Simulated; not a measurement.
Timings for C3H4FN: BLYP, CCSD(T) and more

C3H4FN (SMILES CC1(F)C=N1) has 9 atoms, and is taken here as neutral and with spin multiplicity 1. A run at the CCSD(T)/def2-TZVPP level (211 basis functions) needed 82 s, on 2 threads of an Intel Xeon Platinum 8488C (Sapphire Rapids). Every run below took under five minutes.

Neighbour distances: C–F 1.37 Å, C–N 1.26 to 1.47 Å, C–C 1.42 to 1.49 Å, C–H 1.08 to 1.09 Å. Single points, computed with an electronic-structure code. Each run used 2 threads of an Intel Xeon Platinum 8488C (Sapphire Rapids).

Method      Basis                       Energy (hartree)  Correlation energy (hartree)  HOMO–LUMO gap (eV)  Dipole (D)  Wall time  Notes
BLYP-D4     def2-TZVPP (211 functions)  −271.29726        –                             4.35                –           1.8 s
revPBE-D4   def2-TZVPP (211 functions)  −271.29864        –                             4.36                –           1.8 s
B97M-V      def2-TZVPP (211 functions)  −271.31746        –                             5.05                –           6.0 s
r²SCAN-D4   def2-TZVPP (211 functions)  −271.21735        –                             4.80                2.62        3.6 s      also forces
HSE06-D4    def2-TZVPP (211 functions)  −271.04943        –                             6.13                –           2.9 s
PBE0-D4     def2-TZVPP (211 functions)  −271.06329        –                             6.93                –           2.3 s
r²SCANh-D4  def2-TZVPP (211 functions)  −271.20254        –                             5.77                –           3.6 s
B2PLYP      def2-TZVPP (211 functions)  −271.15681        –                             –                   –           5.5 s      5 frozen orbitals
MP2         def2-QZVPP (405 functions)  −270.86517        −0.99961                      –                   –           23 s       5 frozen orbitals
RPA@PBE     def2-TZVPP (211 functions)  −271.25734        −1.45476                      –                   –           6.0 s      5 frozen orbitals
CCSD(T)     def2-TZVPP (211 functions)  −270.84495        −0.99139                      –                   –           82 s       5 frozen orbitals

At the same numerical settings on the same kind of machine, B2PLYP/def2-TZVPP took about 3.1 times as long as BLYP-D4/def2-TZVPP, RPA@PBE/def2-TZVPP about 3.4 times and CCSD(T)/def2-TZVPP about 47 times. No ratio to BLYP-D4/def2-TZVPP is drawn for r²SCAN-D4/def2-TZVPP or MP2/def2-QZVPP, since the runs differ in settings.

The CCSD(T)/def2-TZVPP run was launched with:
    dft run in.yaml --threads 2 --pin off --events-out ev --progress --plain --max-ram 4352MiB

Times are wall-clock times, each measured once on a shared host, where other jobs can slow it. The times of the program are those of a development build of December 2026. Unless noted, its times include a search for a lower state from other starts. Results belong to these settings; their convergence is not shown here.
